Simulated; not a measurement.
Timings for ZrF2: PBE, CCSDT(Q) and more

ZrF2 has 3 atoms, and is taken here as neutral and with spin multiplicity 7, which need not be its ground state. A run at the CCSDT(Q)/def2-SVP level (59 basis functions) needed 89 s, on one NVIDIA H100 GPU and 2 threads of an AMD EPYC 7R13 (Zen 3).

Neighbour distances: Zr–F 2.03 Å. Single points, run with an electronic-structure code. Settings: def2-SVP (59 functions); unrestricted; core potential.

Method    Energy (hartree)  Correlation energy (hartree)  Wall time  Hardware                                            Notes
PBE       −245.91279        –                             31 s       1 thread, AMD EPYC 7R13 (Zen 3)
revPBE    −246.06687        –                             33 s       1 thread, AMD EPYC 7R13 (Zen 3)
r²SCAN    −246.04252        –                             1.7 min    1 thread, AMD EPYC 7R13 (Zen 3)                     also forces
HF        −244.89722        –                             7.0 s      1 thread, AMD EPYC 7R13 (Zen 3)
B3LYP     −246.10802        –                             21 s       1 thread, AMD EPYC 7R13 (Zen 3)
PBE0      −245.90556        –                             20 s       1 thread, AMD EPYC 7R13 (Zen 3)                     also forces
ωB97M-V   −245.95342        –                             34 s       1 thread, AMD EPYC 7R13 (Zen 3)                     also forces
B2PLYP    −245.78400        –                             14 s       1 thread, AMD EPYC 7R13 (Zen 3)                     6 frozen orbitals
RPA@PBE   −245.45002        −0.57487                      34 s       1 thread, AMD EPYC 7R13 (Zen 3)                     6 frozen orbitals
CCSD(T)   −245.24676        −0.34954                      1.8 min    1 thread, AMD EPYC 7R13 (Zen 3)                     6 frozen orbitals; also forces
CCSDT(Q)  −245.24907        −0.35184                      89 s       1 × NVIDIA H100 + 2 threads, AMD EPYC 7R13 (Zen 3)  6 frozen orbitals

No ratio to PBE is drawn for the higher levels, because of different hardware or settings or searches for a lower state. CCSDT(Q) lies 2.31 millihartree below CCSD(T).

The CCSDT(Q) run was launched with:
    dft run in.yaml --threads 2 --pin off --events-out ev --progress --plain --max-ram 24576MiB --backend cuda --devices 0, --max-vram 18GiB

Each time is the wall time of a single run on a host shared with other jobs, which makes it rough. Other jobs may have used the GPU too. The program was a development build of December 2026, and later builds may differ in speed. Unless noted, its times include a search for a lower state from other starts. The results hold for the settings shown, and need not be converged.
